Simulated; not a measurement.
# MoHSOCl2F: results and run times by method

MoHSOCl2F has 7 atoms, and is taken here with a charge of −1 and with spin multiplicity 2. A run at the BCCD(T)/def2-mTZVP level (145 basis functions) took 3.3 min, on 8 threads of an Arm Neoverse V1.

Neighbour distances include: Mo–Cl 2.28 to 2.29 Å, Mo–S 2.06 Å, Mo–F 1.86 Å, Mo–O 1.85 Å. Single points, computed with an electronic-structure code. Settings: core potential.

| Method | Basis | Energy (hartree) | Correlation energy (hartree) | Wall time | Hardware | Notes |
| --- | --- | --- | --- | --- | --- | --- |
| r²SCAN50-D3(BJ) | def2-mTZVP (145 functions) | −1566.12571 | – | 72 s | 4 threads, Arm Neoverse V1 | unrestricted; scalar-relativistic; also forces |
| PBE-QIDH | def2-TZVP (219 functions) | −1561.88959 | – | 12 s | 8 threads, Arm Neoverse V1 | 17 frozen orbitals; unrestricted |
| RPA@HF | def2-mTZVP (145 functions) | −1560.45672 | −1.22637 | 26 s | 4 threads, Arm Neoverse V1 | 17 frozen orbitals; restricted open-shell |
| BCCD(T) | def2-mTZVP (145 functions) | −1560.46297 | −1.22855 | 3.3 min | 8 threads, Arm Neoverse V1 | 17 frozen orbitals; unrestricted |

No ratio to r²SCAN50-D3(BJ)/def2-mTZVP is drawn for PBE-QIDH/def2-TZVP, RPA@HF/def2-mTZVP or BCCD(T)/def2-mTZVP, since the runs differ in hardware or settings.

The BCCD(T)/def2-mTZVP run was launched with `dft run in.yaml --threads 8 --pin off --events-out ev --progress --plain --max-ram 18278MiB`.

Each time is the wall time of a single run on a host shared with other jobs, which makes it rough. The times of the program are those of a development build of December 2026. Unless noted, its times include a search for a lower state from other starts. Results belong to these settings; their convergence is not shown here.
